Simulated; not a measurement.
# What PBE and r²SCAN cost for ZrPt3

The system is a crystal of composition ZrPt3. A relaxation of cell and atoms at the r²SCAN level (8 atoms, 4×4×4 k mesh) needed 60 s, on 1 thread of a virtual AMD Turin (Zen 5). Every run below took under five minutes.

Starting cell: 8 atoms, space group Pm-3n, edges of 5.105 Å, angles of 90°, 16.63 Å³ per atom. Relaxations of cell and atoms, run with an electronic-structure code. Settings: a 4×4×4 k mesh; no spin polarisation.
- PBE (plane waves to 420 eV with PAW): 19 s on 1 thread of an Intel Xeon 6975P-C (Granite Rapids); relaxed volume 17.35 Å³/atom, no gap
- r²SCAN (plane waves to 500 eV with PAW): 60 s on 1 thread of a virtual AMD Turin (Zen 5); relaxed volume 17.03 Å³/atom, no gap

No ratio is drawn from the two times, since the runs differ in hardware and settings.

The r²SCAN run was launched with `dft run input.yaml --threads 1 --pin off --max-ram 3072MiB --backend cpu --events-out ev --progress --plain --runs-dir out`.

Each time is the wall time of a single run on a host shared with other jobs, which makes it rough. The program was a development build of December 2026, and later builds may differ in speed. The results hold for the settings shown, and need not be converged.
